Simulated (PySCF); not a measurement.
# The cost of calculations on C13H12N2O3S

C13H12N2O3S (SMILES CCOc1ccc(N=Cc2ccc([N+](=O)[O-])s2)cc1) has 31 atoms, and is taken here as neutral and with spin multiplicity 1. An NMR calculation at the B3LYP/pcSseg-1 level (390 basis functions) needed 4.3 min in PySCF, on 1 thread of an Intel Xeon at 2.3 GHz. Every run below took under ten minutes.

Neighbour distances include: C–S 1.73 Å, N–O 1.22 Å, C–O 1.35 to 1.42 Å, C–N 1.28 to 1.40 Å. NMR calculations, run with PySCF 2.14.0 (with in-house routines). Settings: pcSseg-1 (390 functions); density fitting. Each run used 1 thread of an Intel Xeon at 2.3 GHz.
- PBE: 5.4 min; mean C shielding 59.2 ppm, mean H shielding 26.12 ppm, HOMO–LUMO gap 1.76 eV
- B3LYP: 4.3 min; mean C shielding 55.7 ppm, mean H shielding 26.29 ppm, HOMO–LUMO gap 2.91 eV
- PBE0: 4.4 min; mean C shielding 61.7 ppm, mean H shielding 26.11 ppm, HOMO–LUMO gap 3.23 eV

On like hardware and at like settings, PBE0 took about 0.82 times as long as PBE. A ratio under one can come from fewer iterations or a quieter host.

Each time is the wall time of a single run on a host shared with other jobs, which makes it rough. Results belong to these settings; their convergence is not shown here.
